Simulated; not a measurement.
# LaRuAsO at 3 levels of theory: results, times and hardware

The system is a crystal of composition LaRuAsO. A relaxation of cell and atoms at the r²SCAN level (8 atoms, 8×8×4 k mesh) took 2.7 min, on 2 threads of an Intel Xeon at 2.7 GHz.

Starting cell: 8 atoms, space group P4/nmm, edges of 4.141, 4.141 and 8.588 Å, angles of 90°, 18.41 Å³ per atom. Relaxations of cell and atoms, run with an electronic-structure code. Settings: an 8×8×4 k mesh; no spin polarisation. Each run used 2 threads of an Intel Xeon at 2.7 GHz.

| Method | Basis | Relaxed volume (Å³/atom) | Gap (eV) | Wall time | Notes |
| --- | --- | --- | --- | --- | --- |
| PBE-D3(BJ) | PAW, 420 eV | 17.75 | none | 3.0 min | also fields on a grid |
| PBEsol | PAW, 420 eV | 17.63 | none | 3.7 min | also fields on a grid |
| r²SCAN | PAW, 500 eV | 18.22 | none | 2.7 min |  |

No ratio to PBE-D3(BJ) is drawn for r²SCAN, since the runs differ in settings.

The r²SCAN run was launched with `dft run input.yaml --threads 2 --pin off --max-ram 5120MiB --backend cpu --events-out ev --progress --plain --runs-dir out`.

Each time is the wall time of a single run on a shared host, where other jobs can slow it. The times of the program are those of a development build of December 2026. The results hold for the settings shown, and need not be converged.
